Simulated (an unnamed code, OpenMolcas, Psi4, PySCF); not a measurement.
# What PBE and CCSD(T) cost for C3H3N

C3H3N has 7 atoms, and is taken here with a charge of −1 and with spin multiplicity 2. A run at the CCSD(T)/def2-SVPD level (104 basis functions) finished in 1.7 min in the unnamed code, on 1 thread of an Arm Neoverse V2. Every run below took under five minutes.

Neighbour distances: C–N 1.27 Å, C–C 1.20 to 1.43 Å, N–H 1.02 Å, C–H 1.06 to 1.10 Å. Single points, computed with the unnamed code. Settings: def2-SVPD (104 functions); unrestricted. Each run used 1 thread of an Arm Neoverse V2.

| Method | Energy (hartree) | Correlation energy (hartree) | Wall time | Notes |
| --- | --- | --- | --- | --- |
| PBE | −170.42325 | – | 10 s |  |
| revPBE | −170.59332 | – | 11 s |  |
| r²SCAN | −170.52967 | – | 17 s |  |
| HF | −169.53382 | – | 6.3 s |  |
| B3LYP | −170.64156 | – | 11 s |  |
| PBE0 | −170.42834 | – | 10 s |  |
| ωB97M-V | −170.56135 | – | 76 s |  |
| PBE-QIDH | −170.35463 | – | 11 s | 4 frozen orbitals |
| MP2 | −170.10408 | −0.57026 | 7.2 s | 4 frozen orbitals |
| RPA@PBE | −170.40331 | −0.90410 | 21 s | 4 frozen orbitals |
| CCSD(T) | −170.15814 | −0.62432 | 1.7 min | 4 frozen orbitals |

No ratio to PBE is drawn for the higher levels, because of different settings or searches for a lower state. The highest filled level lies above zero in at least one run, where the extra charge is then held only by the finite basis. MP2 gives 91 % of the correlation energy of CCSD(T).

The geometry is the same as above. Single points, computed with Psi4 1.11. Settings: def2-SVPD (104 functions); unrestricted.

| Method | Energy (hartree) | Correlation energy (hartree) | Notes |
| --- | --- | --- | --- |
| PBE | −170.42325 | – | also forces |
| r²SCAN | −170.52967 | – |  |
| HF | −169.53382 | – | also forces |
| HSE06 | −170.44389 | – |  |
| B2PLYP | −170.45575 | – | 4 frozen orbitals; density fitting for correlation |
| MP2 | −170.10408 | −0.57026 | 4 frozen orbitals |
| MP3 | −170.12361 | −0.58980 | 4 frozen orbitals |
| CCSD | −170.13151 | −0.59770 | 4 frozen orbitals |

No ratio to PBE is drawn for the higher levels, since the runs differ in hardware or settings. The highest filled level lies above zero in at least one run, where the extra charge is then held only by the finite basis. MP2 gives 95 % of the correlation energy of CCSD.

The geometry is the same as above. Single points, computed with PySCF 2.14.0. Settings: def2-SVPD (104 functions); unrestricted. Each one ran with 1 thread of an Arm Neoverse V2.

| Method | Energy (hartree) | Notes |
| --- | --- | --- |
| PBE | −170.42325 |  |
| r²SCAN | −170.52967 |  |
| PBE0 | −170.42834 |  |
| B2PLYP | −170.45575 | 4 frozen orbitals |

The highest filled level lies above zero in at least one run, where the extra charge is then held only by the finite basis.

The geometry is the same as above. Single points, computed with OpenMolcas 26.06. Settings: def2-SVPD (104 functions); unrestricted. Each one ran with 1 thread of an Arm Neoverse V1.

| Method | Energy (hartree) |
| --- | --- |
| PBE | −170.42325 |
| r²SCAN | −170.52966 |
| HF | −169.53382 |
| PBE0 | −170.42834 |

The highest filled level lies above zero in at least one run, where the extra charge is then held only by the finite basis.

The CCSD(T) run was launched with `dft run molecule.yaml --threads 1 --pin off --max-ram 3480MiB --events-out events.jsonl --progress --plain --runs-dir runs`.

Times are wall-clock times, each measured once on a shared host, where other jobs can slow it. The unnamed code was a development build of December 2026, and later builds may differ in speed. Unless noted, its times include a search for a lower state from other starts. The results hold for the settings shown, and need not be converged.
